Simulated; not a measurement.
# ZnBSi2H7 at 2 levels of theory: results, times and hardware

ZnBSi2H7 has 11 atoms, and is taken here as neutral and with spin multiplicity 1. A run at the CCSD(T)/def2-SVP level (116 basis functions) took 20 s, on 2 threads of an Arm Neoverse V1. Every run below took under a minute.

Neighbour distances include: Zn–Si 2.52 Å, Zn–B 2.08 Å, Si–Si 2.30 Å, B–Si 1.99 to 2.25 Å. Single points, run with an electronic-structure code. Hardware for each run: 2 threads of an Arm Neoverse V1.
- MP2 (def2-TZVPP, 277 functions; 16 frozen orbitals): 12 s; energy −2385.61913 hartree, correlation energy −1.23357 hartree
- CCSD(T) (def2-SVP, 116 functions; 16 frozen orbitals): 20 s; energy −2384.66244 hartree, correlation energy −0.75080 hartree

No cost ratio is given, since the runs differ in settings.

The CCSD(T)/def2-SVP run was launched with `dft run input.yaml --threads 2 --pin off --max-ram 4350MiB --events-out events.jsonl --progress --plain --runs-dir runs`.

Each time is the wall time of a single run on a host shared with other jobs, which makes it rough. The times of the program are those of a development build of December 2026. Unless noted, its times include a search for a lower state from other starts. Results belong to these settings; their convergence is not shown here.
